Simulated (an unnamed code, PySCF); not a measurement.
# Timings for C5H3N3: r²SCAN, CCSD(T) and more

C5H3N3 (SMILES N#Cc1cnccn1) has 11 atoms, and is taken here as neutral and with spin multiplicity 1. A run at the CCSD(T)/def2-SVP level (127 basis functions) took 44 s in the unnamed code, on 2 threads of an Intel Xeon at 2.7 GHz.

Neighbour distances: C–N 1.16 to 1.34 Å, C–C 1.40 to 1.44 Å, C–H 1.09 to 1.10 Å. Single points, computed with the unnamed code. Hardware for each run: 2 threads of an Intel Xeon at 2.7 GHz.

| Method | Basis | Energy (hartree) | Correlation energy (hartree) | Wall time | Notes |
| --- | --- | --- | --- | --- | --- |
| MP2 | def2-TZVPP (290 functions) | −355.87296 | −1.33991 | 24 s | 8 frozen orbitals |
| CCSD(T) | def2-SVP (127 functions) | −355.31005 | −1.17883 | 44 s | 8 frozen orbitals |

No ratio is drawn from the two times, since the runs differ in settings.

Another geometry was used too. Neighbour distances: C–N 1.15 to 1.33 Å, C–C 1.39 to 1.42 Å, C–H 1.08 Å. TDDFT calculation with polarisability, run with PySCF 2.14.0 (with in-house routines). Settings: def2-SVPD (184 functions); density fitting; PBE0 (6 singlets and 2 triplets). Result: lowest singlet excitation 3.82 eV, HOMO–LUMO gap 5.49 eV.

Neighbour distances: C–N 1.15 to 1.33 Å, C–C 1.39 to 1.42 Å, C–H 1.08 Å. Single point, run with the unnamed code. Settings: def2-SVP (127 functions); no search from other starts. r²SCAN-D4 took 2.7 s on 2 threads of an Intel Xeon at 2.7 GHz. Result: energy −356.08574 hartree.

The CCSD(T)/def2-SVP run was launched with `dft run input.yaml --threads 2 --pin off --max-ram 4350MiB --events-out events.jsonl --progress --plain --runs-dir runs`.

Each time is the wall time of a single run on a shared host, where other jobs can slow it. The unnamed code was a development build of December 2026, and later builds may differ in speed. Unless noted, its times include a search for a lower state from other starts. Results belong to these settings; their convergence is not shown here.
